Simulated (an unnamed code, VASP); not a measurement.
# What PBE and r²SCAN cost for B3AsN2

The system is a crystal of composition B3AsN2. A run at the r²SCAN level (6 atoms, 12×12×4 k mesh) took 8.2 s in the unnamed code, on 4 threads of an Arm Neoverse V1.

Cell: 6 atoms, space group P3m1, edges of 2.843, 2.843 and 7.104 Å, angles of 90°, 90° and 120°, 8.29 Å³ per atom. Single points with forces, stress and bands on a path, computed with the unnamed code. Settings: a 12×12×4 k mesh; no spin polarisation. Each run used 4 threads of an Arm Neoverse V1.

| Method | Basis | Gap (eV) | Pressure (GPa) | Largest force (eV/Å) | Wall time | Notes |
| --- | --- | --- | --- | --- | --- | --- |
| PBE | PAW, 420 eV | none | 3.0 | 0.424 | 4.3 s |  |
| r²SCAN | PAW, 500 eV | none | 0.0 | 0.004 | 8.2 s | also fields on a grid |

No ratio is drawn from the two times, since the runs differ in settings.

Starting cell: 6 atoms, space group P3m1, edges of 2.848, 2.848 and 7.151 Å, angles of 90°, 90° and 120°, 8.37 Å³ per atom. Relaxation of cell and atoms, computed with VASP 6.6.1. Settings: plane waves to 600 eV with PAW (As, B, N); a 12×12×4 k mesh; no spin polarisation; r²SCAN. Result: relaxed volume 8.31 Å³/atom, no gap.

The r²SCAN (unnamed code) run was launched with `dft run input.yaml --threads 4 --pin off --max-ram 6451MiB --backend cpu --events-out ev --progress --plain --runs-dir out`.

Each time is the wall time of a single run on a host shared with other jobs, which makes it rough. The unnamed code was a development build of December 2026, and later builds may differ in speed. The results hold for the settings shown, and need not be converged.
